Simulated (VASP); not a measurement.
How long does r²SCAN take for TcNi?

The system is a crystal of composition TcNi. A run at the r²SCAN level (2 atoms, 14×14×8 k mesh) needed 6.7 min in VASP, with 1 MPI rank on an Intel Xeon.

Cell: 2 atoms, space group P-6m2, edges of 2.654, 2.654 and 4.201 Å, angles of 90°, 90° and 120°, 12.81 Å³ per atom. Single points with forces, stress and populations, run with VASP 6.6.1. Settings: spin-polarised.

Method  Basis                    k mesh   Gap (eV)  Pressure (GPa)  Net moment (μB)  Wall time  Hardware                           Notes
PBE     PAW (Ni, Tc_pv), 600 eV  11×11×6  none      −1.3            0.00             2.1 min    1 MPI rank, AMD EPYC 7R13 (Zen 3)
r²SCAN  PAW (Ni, Tc_pv), 660 eV  14×14×8  –         −6.3            0.40             6.7 min    1 MPI rank, Intel Xeon             total moment held; also fields on a grid

No ratio is drawn from the two times, since the runs differ in hardware and settings. The time of r²SCAN includes a first step with PBE, which took 2.3 min. A busy host probably lengthened the run of PBE.

The starting cell is the same as above. Relaxation of cell and atoms, computed with VASP 6.6.1. Further output: populations. Settings: plane waves to 600 eV with PAW (Ni, Tc_pv); an 11×11×6 k mesh; spin-polarised. r²SCAN-D3(BJ) took 13 min with 1 MPI rank on an Intel Xeon 6975P-C (Granite Rapids). Result: relaxed volume 12.33 Å³/atom, no gap.

Each step of the r²SCAN run was launched with:
    mpirun -np 1 vasp_std > vasp.out

Each time is the wall time of a single run on a host shared with other jobs, which makes it rough. Some runs may not have reached the lowest state. The results hold for the settings shown, and need not be converged.
